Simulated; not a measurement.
C3H7GaO at 11 levels of theory: results, times and hardware

C3H7GaO (SMILES C=[C]([GaH2])OC) has 12 atoms, and is taken here as neutral and with spin multiplicity 1. A run at the CCSD(T)/def2-TZVPP level (270 basis functions) needed 4.3 min, on 4 threads of an Arm Neoverse V2. Every run below took under five minutes.

Neighbour distances include: Ga–C 1.96 Å, C–O 1.36 to 1.41 Å, C–C 1.34 Å, Ga–H 1.57 Å. Single points, computed with an electronic-structure code. Each one ran with 4 threads of an Arm Neoverse V2.

Method      Basis                       Energy (hartree)  Correlation energy (hartree)  HOMO–LUMO gap (eV)  Dipole (D)  Wall time  Notes
BLYP-D4     def2-TZVPP (270 functions)  −2118.64308       –                             3.20                –           2.3 s
revPBE-D4   def2-TZVPP (270 functions)  −2118.45459       –                             3.31                –           2.3 s
B97M-V      def2-TZVPP (270 functions)  −2118.24107       –                             3.58                –           10 s
r²SCAN-D4   def2-TZVPP (270 functions)  −2118.50666       –                             3.69                1.54        5.0 s      also forces
HSE06-D4    def2-TZVPP (270 functions)  −2118.13993       –                             4.45                –           3.5 s
PBE0-D4     def2-TZVPP (270 functions)  −2118.15171       –                             5.22                –           3.2 s
r²SCAN0-D4  def2-TZVPP (270 functions)  −2118.45579       –                             5.50                –           5.5 s
PBE-QIDH    def2-TZVPP (270 functions)  −2117.77749       –                             –                   –           7.0 s      13 frozen orbitals
MP2         def2-QZVPP (527 functions)  −2117.12189       −1.26405                      –                   –           26 s       13 frozen orbitals
RPA@PBE     def2-TZVPP (270 functions)  −2117.29599       −1.56301                      –                   –           7.0 s      13 frozen orbitals
CCSD(T)     def2-TZVPP (270 functions)  −2116.84832       −1.03994                      –                   –           4.3 min    13 frozen orbitals

With matching settings and hardware, PBE-QIDH/def2-TZVPP took about 3.0 times as long as BLYP-D4/def2-TZVPP, RPA@PBE/def2-TZVPP about 3.0 times and CCSD(T)/def2-TZVPP about 110 times. No ratio to BLYP-D4/def2-TZVPP is drawn for r²SCAN-D4/def2-TZVPP or MP2/def2-QZVPP, since the runs differ in settings.

The CCSD(T)/def2-TZVPP run was launched with:
    dft run in.yaml --threads 4 --pin off --events-out ev --progress --plain --max-ram 10444MiB

Times are wall-clock times, each measured once on a shared host, where other jobs can slow it. The program was a development build of December 2026, and later builds may differ in speed. Unless noted, its times include a search for a lower state from other starts. Results belong to these settings; their convergence is not shown here.
